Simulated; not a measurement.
# The cost of calculations on Ba8Zr9O24

The system is a supercell of composition Ba8Zr9O24 with a charge of −1 per cell. A run at the HSE06 level (41 atoms, 1×1×1 shifted k mesh) took 85 s, on one NVIDIA H100 GPU and 2 threads of an AMD EPYC 7R13 (Zen 3).

Cell: 41 atoms, edges of 8.362 Å, angles of 90°, 14.26 Å³ per atom. Single point with forces, populations and analysis of states, computed with an electronic-structure code. Settings: plane waves to 420 eV with PAW; a 1×1×1 shifted k mesh; spin-polarised; symmetry off. HSE06 took 85 s on one NVIDIA H100 GPU and 2 threads of an AMD EPYC 7R13 (Zen 3). Result: gap 0.80 eV, largest force 0.405 eV/Å, net moment 1.00 μB.

At one k point in this cell, the results of HSE06 may be off.

Starting cell: 41 atoms, edges of 8.362 Å, angles of 90°, 14.26 Å³ per atom. Its atoms' positions may differ from those above. Relaxation of the atoms, computed with an electronic-structure code. Further output: populations. Settings: plane waves to 420 eV with PAW; a 1×1×1 shifted k mesh; spin-polarised; symmetry off. PBEsol took 43 s on one NVIDIA H100 GPU and 2 threads of an AMD EPYC 7R13 (Zen 3). Result: gap 0.24 eV, net moment 1.00 μB.

The HSE06 run was launched with `dft run in.yaml --threads 2 --pin off --max-ram 30400MiB --runs-dir r --events-out ev --progress --plain --backend cuda --devices 0, --max-vram 18GiB`.

Times are wall-clock times, each measured once on a host shared with other jobs, which makes it rough. Other jobs may have used the GPU too. The program was a development build of December 2026, and later builds may differ in speed. With spin, its times can include a search for a lower state. Gaps lie between the cell's highest filled and lowest empty level on the k mesh. The 1×1×1 mesh is coarse, and a denser one would cost more. Some runs may not have reached the lowest state. Results belong to these settings; their convergence is not shown here.
